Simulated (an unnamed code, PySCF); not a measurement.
Timings for C4H11BrSi: r²SCAN, CCSD(T) and more

C4H11BrSi (SMILES CCC(C)[SiH2]Br) has 17 atoms, and is taken here as neutral and with spin multiplicity 1. A run at the CCSD(T)/def2-SVP level (161 basis functions) finished in 49 s in the unnamed code, on 4 threads of an Arm Neoverse V2.

Neighbour distances include: Si–Br 2.26 Å, Si–C 1.89 Å, C–C 1.53 to 1.54 Å, Si–H 1.49 Å. Single points, run with the unnamed code. Each run used 4 threads of an Arm Neoverse V2.

Method   Basis                       Energy (hartree)  Correlation energy (hartree)  Wall time  Notes
MP2      def2-TZVPP (368 functions)  −3020.46057       −1.11047                      12 s       18 frozen orbitals
CCSD(T)  def2-SVP (161 functions)    −3019.77585       −1.01349                      49 s       18 frozen orbitals

No cost ratio is given, since the runs differ in settings.

Another geometry was used too. Neighbour distances include: Si–Br 2.22 Å, Si–C 1.90 Å, C–C 1.52 to 1.53 Å, Si–H 1.46 Å. TDDFT calculation with polarisability, run with PySCF 2.14.0 (with in-house routines). Settings: def2-SVPD (233 functions); density fitting; PBE0 (6 singlets and 2 triplets). Result: lowest singlet excitation 6.56 eV, HOMO–LUMO gap 7.90 eV.

Neighbour distances include: Si–Br 2.22 Å, Si–C 1.90 Å, C–C 1.52 to 1.53 Å, Si–H 1.46 Å. Single point, run with the unnamed code. Settings: def2-SVP (161 functions); no search from other starts. r²SCAN-D4 took 2.2 s on 4 threads of an Arm Neoverse V2. Result: energy −3022.09457 hartree.

The CCSD(T)/def2-SVP run was launched with:
    dft run input.yaml --threads 4 --pin off --max-ram 7830MiB --events-out events.jsonl --progress --plain --runs-dir runs

Each time is the wall time of a single run on a host shared with other jobs, which makes it rough. The times of the unnamed code are those of a development build of December 2026. Unless noted, its times include a search for a lower state from other starts. Results belong to these settings; their convergence is not shown here.
